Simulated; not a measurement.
# C3H3NaZn: results and run times by method

C3H3NaZn has 8 atoms, and is taken here as neutral and with spin multiplicity 1. A run at the r²SCAN-D4/def2-SVP level (103 basis functions) took 4.5 s, on 2 threads of an Intel Xeon at 2.5 GHz (Skylake/Cascade Lake).

Neighbour distances include: Na–Zn 2.54 Å, Zn–C 2.21 Å, Na–C 2.62 to 2.71 Å, C–C 1.32 to 1.56 Å. Single points, run with an electronic-structure code. Each one ran with 2 threads of an Intel Xeon at 2.5 GHz (Skylake/Cascade Lake).

| Method | Basis | Energy (hartree) | HOMO–LUMO gap (eV) | Wall time | Notes |
| --- | --- | --- | --- | --- | --- |
| r²SCAN-D4 | def2-SVP (103 functions) | −2057.16702 | 2.10 | 4.5 s | no search from other starts |
| HF | STO-3G (45 functions) | −2030.93445 | – | 4.8 s |  |

No ratio is drawn from the two times, since the runs differ in settings.

The r²SCAN-D4/def2-SVP run was launched with `dft run input.yaml --threads 2 --pin off --max-ram 4350MiB --events-out events.jsonl --progress --plain --runs-dir runs`.

Times are wall-clock times, each measured once on a shared host, where other jobs can slow it. The program was a development build of December 2026, and later builds may differ in speed. Unless noted, its times include a search for a lower state from other starts. Results belong to these settings; their convergence is not shown here.
